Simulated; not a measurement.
# The cost of calculations on Ag3

Ag3 has 3 atoms, and is taken here with a charge of +1 and with spin multiplicity 5, which need not be its ground state. A run at the CCSD(T)/def2-TZVP level (120 basis functions) needed 29 s, on 4 threads of an Intel Xeon 6975P-C (Granite Rapids), building on an earlier run. Every run below took under a minute.

Neighbour distances: Ag–Ag 3.35 Å. Single points, computed with an electronic-structure code. Settings: def2-TZVP (120 functions); unrestricted; no search from other starts; core potential; started from an earlier run. Each run used 4 threads of an Intel Xeon 6975P-C (Granite Rapids).

| Method | Energy (hartree) | Correlation energy (hartree) | Wall time | Notes |
| --- | --- | --- | --- | --- |
| PBE-D4 | −440.59393 | – | 2.9 s |  |
| r²SCAN-D4 | −440.68849 | – | 6.0 s |  |
| LC-ωPBE | −440.54321 | – | 4.8 s |  |
| ωB97M-V | −440.28296 | – | 18 s |  |
| ωB97X-V | −440.39618 | – | 7.5 s |  |
| PBE-QIDH | −440.09691 | – | 7.0 s | no frozen orbitals |
| RPA@PBE | −439.76318 | −1.91629 | 3.0 s | no frozen orbitals |
| CCSD(T) | −439.27063 | −1.28888 | 29 s | no frozen orbitals |

No ratio to PBE-D4 is drawn for the higher levels, because of different settings or a start from an earlier run.

The CCSD(T) run was launched with `dft run in.yaml --threads 4 --pin off --events-out ev --progress --plain --max-ram 3916MiB`.

Times are wall-clock times, each measured once on a shared host, where other jobs can slow it. The program was a development build of December 2026, and later builds may differ in speed. Results belong to these settings; their convergence is not shown here.
